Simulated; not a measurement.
# What PBE and CCSD(T) cost for Hg3S2

Hg3S2 has 5 atoms, and is taken here as neutral and with spin multiplicity 1. A run at the CCSD(T)/def2-SVP level (132 basis functions) needed 74 s, on 4 threads of an Arm Neoverse V2, building on an earlier run. Every run below took under five minutes.

Neighbour distances: Hg–Hg 2.98 Å, Hg–S 2.50 to 2.60 Å. No bond of normal length joins Hg2S2 and Hg, which come within 3.00 Å. Single points, computed with an electronic-structure code. Settings: no search from other starts; core potential; started from an earlier run. Hardware for each run: 4 threads of an Arm Neoverse V2.
- LDA (def2-TZVP, 203 functions): 1.7 s; energy −1253.54232 hartree, HOMO–LUMO gap 0.88 eV
- PBE-D4 (def2-TZVP, 203 functions; also forces): 3.9 s; energy −1256.69634 hartree, HOMO–LUMO gap 0.97 eV, dipole 0.80 D
- B97M-V (def2-TZVP, 203 functions): 13 s; energy −1256.67625 hartree, HOMO–LUMO gap 1.27 eV
- r²SCAN-D4 (def2-TZVP, 203 functions): 9.0 s; energy −1257.05769 hartree, HOMO–LUMO gap 1.21 eV
- PBE0-D4 (def2-TZVP, 203 functions): 6.0 s; energy −1256.62116 hartree, HOMO–LUMO gap 2.48 eV
- CCSD(T) (def2-SVP, 132 functions; 10 frozen orbitals): 74 s; energy −1253.71125 hartree, correlation energy −1.36426 hartree

No ratio to PBE-D4/def2-TZVP is drawn for the higher levels, since the runs differ in settings.

The CCSD(T)/def2-SVP run was launched with `dft run in.yaml --threads 4 --pin off --events-out ev --progress --plain --max-ram 4787MiB`.

Each time is the wall time of a single run on a host shared with other jobs, which makes it rough. The times of the program are those of a development build of December 2026. Results belong to these settings; their convergence is not shown here.
